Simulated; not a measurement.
# SnSiPH3: results and run times by method

SnSiPH3 has 6 atoms, and is taken here as neutral and with spin multiplicity 1. A run at the CCSD(T)/def2-TZVP level (142 basis functions) finished in 39 s, on 1 thread of an Intel Xeon Platinum 8259CL (Cascade Lake). Every run below took under a minute.

Neighbour distances: Sn–P 2.40 Å, Sn–Si 2.93 Å, Si–P 2.24 Å, Si–H 1.49 to 1.55 Å. Single points, run with an electronic-structure code. Settings: core potential. Hardware for each run: 1 thread of an Intel Xeon Platinum 8259CL (Cascade Lake).

| Method | Basis | Energy (hartree) | Correlation energy (hartree) | HOMO–LUMO gap (eV) | Dipole (D) | Wall time | Notes |
| --- | --- | --- | --- | --- | --- | --- | --- |
| PBE0 | def2-TZVPD (169 functions) | −846.73428 | – | 3.87 | 2.30 | 11 s | also forces |
| CCSD(T) | def2-TZVP (142 functions) | −845.41427 | −0.62483 | – | – | 39 s | 14 frozen orbitals |

No cost ratio is given, since the runs differ in settings.

The CCSD(T)/def2-TZVP run was launched with `dft run input.yaml --threads 1 --pin off --max-ram 2610MiB --events-out events.jsonl --progress --plain --runs-dir runs`.

Each time is the wall time of a single run on a shared host, where other jobs can slow it. The times of the program are those of a development build of December 2026. Unless noted, its times include a search for a lower state from other starts. Results belong to these settings; their convergence is not shown here.
